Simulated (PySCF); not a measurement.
# C7H15B at 2 levels of theory: results, times and hardware

C7H15B (SMILES CCC1CBCCC1) has 23 atoms, and is taken here as neutral and with spin multiplicity 1. An NMR calculation at the PBE0/pcSseg-1 level (211 basis functions) finished in 83 s in PySCF, on 1 thread of an Intel Xeon at 2.7 GHz. Every run below took under five minutes.

Neighbour distances: C–C 1.52 to 1.53 Å, B–C 1.56 Å, C–H 1.10 to 1.12 Å, B–H 1.22 Å. NMR calculations, run with PySCF 2.14.0 (with in-house routines). Settings: pcSseg-1 (211 functions); density fitting. Hardware for each run: 1 thread of an Intel Xeon at 2.7 GHz.
- PBE0 (also field gradients and fields on a grid): 83 s; mean C shielding 153.4 ppm, mean H shielding 29.61 ppm, HOMO–LUMO gap 7.27 eV
- ωB97X-D: 66 s; mean C shielding 154.4 ppm, mean H shielding 29.79 ppm, HOMO–LUMO gap 11.06 eV

No cost ratio is given, since the runs differ in settings.

Times are wall-clock times, each measured once on a host shared with other jobs, which makes it rough. The results hold for the settings shown, and need not be converged.
